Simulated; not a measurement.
# The cost of calculations on In15GaN16

The system is a periodic cell of composition In15GaN16. A run at the HSE06 level (64 atoms, 1×1×1 k mesh) finished in 7.1 min, on 7 threads of an Arm Neoverse V2. Every run below took under ten minutes.

Cell: 64 atoms, space group I-43m, edges of 9.909 Å, angles of 90°, 15.20 Å³ per atom. Single point with forces, populations and analysis of states, computed with an electronic-structure code. Settings: plane waves to 420 eV with PAW; a 1×1×1 k mesh; no spin polarisation. HSE06 took 7.1 min on 7 threads of an Arm Neoverse V2. Result: gap 0.67 eV, largest force 0.123 eV/Å.

Starting cell: 64 atoms, edges of 9.915 Å, angles of 90°, 15.23 Å³ per atom. Relaxation of the atoms and part of the cell, computed with an electronic-structure code. Further output: populations. Settings: plane waves to 420 eV with PAW; a 1×1×1 shifted k mesh; no spin polarisation; symmetry off. PBEsol took 2.2 min on 7 threads of an Arm Neoverse V2. Result: relaxed volume 15.20 Å³/atom, gap 1.24 eV.

The HSE06 run was launched with `dft run in.yaml --threads 7 --pin off --max-ram 26600MiB --runs-dir r --events-out ev --progress --plain`.

Times are wall-clock times, each measured once on a host shared with other jobs, which makes it rough. The program was a development build of December 2026, and later builds may differ in speed. Gaps are read on the k mesh, which can miss the band edges. Results belong to these settings; their convergence is not shown here.
